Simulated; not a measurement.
Sb3As: results and run times by method

Sb3As has 4 atoms, and is taken here with a charge of +1 and with spin multiplicity 2. A run at the CCSD(T)/def2-SVP level (110 basis functions) finished in 22 s, on 4 threads of an Arm Neoverse V2, building on an earlier run. Every run below took under a minute.

Neighbour distances: Sb–Sb 2.85 Å, Sb–As 2.68 Å. Single points, computed with an electronic-structure code. Settings: unrestricted; no search from other starts; core potential; started from an earlier run. Each one ran with 4 threads of an Arm Neoverse V2.

Method     Basis                      Energy (hartree)  Correlation energy (hartree)  Wall time  Notes
PBE-D4     def2-TZVP (198 functions)  −2956.17915       –                             9.0 s
r²SCAN-D4  def2-TZVP (198 functions)  −2956.77432       –                             23 s
PBE0-D4    def2-TZVP (198 functions)  −2956.25769       –                             14 s
CCSD(T)    def2-SVP (110 functions)   −2952.11574       −0.59000                      22 s       21 frozen orbitals

No ratio to PBE-D4/def2-TZVP is drawn for r²SCAN-D4/def2-TZVP, PBE0-D4/def2-TZVP or CCSD(T)/def2-SVP, because of different settings or a start from an earlier run.

The CCSD(T)/def2-SVP run was launched with:
    dft run in.yaml --threads 4 --pin off --events-out ev --progress --plain --max-ram 3916MiB

Each time is the wall time of a single run on a host shared with other jobs, which makes it rough. The times of the program are those of a development build of December 2026. Results belong to these settings; their convergence is not shown here.
